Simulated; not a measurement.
# What LDA and r²SCAN cost for Nb2PdS5

The system is a crystal of composition Nb2PdS5. A relaxation of cell and atoms at the r²SCAN level (16 atoms, 12×12×4 k mesh) needed 14 min, on 8 threads of an Arm Neoverse V1.

Starting cell: 16 atoms, space group C2/m, edges of 6.495, 6.495 and 15.758 Å, angles of 107°, 107° and 29.5°, 19.47 Å³ per atom. Relaxations of cell and atoms, run with an electronic-structure code. Settings: a 12×12×4 k mesh; no spin polarisation. Each one ran with 8 threads of an Arm Neoverse V1.

| Method | Basis | Relaxed volume (Å³/atom) | Gap (eV) | Wall time |
| --- | --- | --- | --- | --- |
| LDA | PAW, 420 eV | 17.65 | none | 9.0 min |
| PBEsol | PAW, 420 eV | 18.26 | none | 7.4 min |
| r²SCAN | PAW, 500 eV | 19.26 | none | 14 min |

No ratio to LDA is drawn for r²SCAN, since the runs differ in settings.

The r²SCAN run was launched with `dft run input.yaml --threads 8 --pin off --max-ram 22528MiB --backend cpu --events-out ev --progress --plain --runs-dir out`.

Times are wall-clock times, each measured once on a host shared with other jobs, which makes it rough. The times of the program are those of a development build of December 2026. The results hold for the settings shown, and need not be converged.
